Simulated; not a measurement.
CH6IN: results and run times by method

CH6IN (SMILES CI.N) has 9 atoms, and is taken here as neutral and with spin multiplicity 1. A run at the CCSD(T)/def2-TZVPPD level (235 basis functions) needed 73 s, on 4 threads of an AMD EPYC 9R14 (Zen 4). Every run below took under five minutes.

Neighbour distances: C–I 2.13 Å, N–H 1.01 Å, C–H 1.09 Å. No bond of normal length joins NH3 and CH3I, which come within 2.39 Å. Single points, run with an electronic-structure code. Settings: core potential. Each run used 4 threads of an AMD EPYC 9R14 (Zen 4).

Method     Basis                        Energy (hartree)  Correlation energy (hartree)  HOMO–LUMO gap (eV)  Wall time  Notes
BLYP-D4    def2-TZVPPD (235 functions)  −394.12964        –                             –                   1.4 s
PBE-D4     def2-TZVPPD (235 functions)  −394.08366        –                             –                   1.1 s
B97M-V     def2-TZVPPD (235 functions)  −394.19669        –                             –                   3.9 s
r²SCAN-D4  def2-TZVPPD (235 functions)  −394.27811        –                             –                   1.9 s
B3LYP-D4   def2-TZVPPD (235 functions)  −394.33539        –                             –                   1.6 s
HSE06-D4   def2-TZVPPD (235 functions)  −394.11359        –                             –                   1.7 s
PBE0-D4    def2-TZVPPD (235 functions)  −394.12127        –                             6.44                1.6 s
B2PLYP     def2-TZVPPD (235 functions)  −393.97057        –                             –                   3.2 s      6 frozen orbitals
MP2        def2-QZVPPD (415 functions)  −393.63989        −1.12069                      –                   8.5 s      6 frozen orbitals
CCSD(T)    def2-TZVPPD (235 functions)  −393.46314        −0.94953                      –                   73 s       6 frozen orbitals

At the same numerical settings on the same kind of machine, PBE0-D4/def2-TZVPPD took about 1.5 times as long as PBE-D4/def2-TZVPPD, B2PLYP/def2-TZVPPD about 2.9 times and CCSD(T)/def2-TZVPPD about 66 times. No ratio to PBE-D4/def2-TZVPPD is drawn for MP2/def2-QZVPPD, since the runs differ in settings.

The CCSD(T)/def2-TZVPPD run was launched with:
    dft run in.yaml --threads 4 --pin off --events-out ev --progress --plain --max-ram 9574MiB

Times are wall-clock times, each measured once on a shared host, where other jobs can slow it. The times of the program are those of a development build of December 2026. Unless noted, its times include a search for a lower state from other starts. Results belong to these settings; their convergence is not shown here.
